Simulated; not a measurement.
# What PBE and HSE06 cost for Al47N47S

The system is a supercell of composition Al47N47S with a charge of −1 per cell. A run at the HSE06 level (95 atoms, 1×1×1 shifted k mesh) took 73 s, on one NVIDIA H100 GPU and 4 threads of an AMD EPYC 7R13 (Zen 3), building on an earlier run. Every run below took under five minutes.

Cell: 95 atoms, edges of 10.842, 10.842 and 10.035 Å, angles of 90°, 90° and 120°, 10.75 Å³ per atom. Single points with forces, run with an electronic-structure code. Settings: a 1×1×1 shifted k mesh; spin-polarised; total moment held. Each run used one NVIDIA H100 GPU and 4 threads of an AMD EPYC 7R13 (Zen 3).

| Method | Basis | Gap (eV) | Largest force (eV/Å) | Net moment (μB) | Wall time | Notes |
| --- | --- | --- | --- | --- | --- | --- |
| PBE | PAW (an earlier set), 420 eV | 0.05 | 0.034 | 1.00 | 11 s | started from an earlier run |
| r²SCAN | PAW (an earlier set), 500 eV | 0.12 | 0.293 | 1.00 | 7.4 s |  |
| HSE06 | PAW (an earlier set), 420 eV | 0.54 | 0.831 | 1.00 | 73 s | started from an earlier run; also populations, field gradients and analysis of states |

No ratio to PBE is drawn for r²SCAN or HSE06, since the runs differ in settings. The gap is 0.49 eV wider with HSE06 than with PBE.

Each time is the wall time of a single run on a shared host, where other jobs can slow it. Other jobs may have used the GPU too. The program was a development build of December 2026, and later builds may differ in speed. With spin, its times can include a search for a lower state. Gaps lie between the cell's highest filled and lowest empty level on the k mesh. The results hold for the settings shown, and need not be converged.
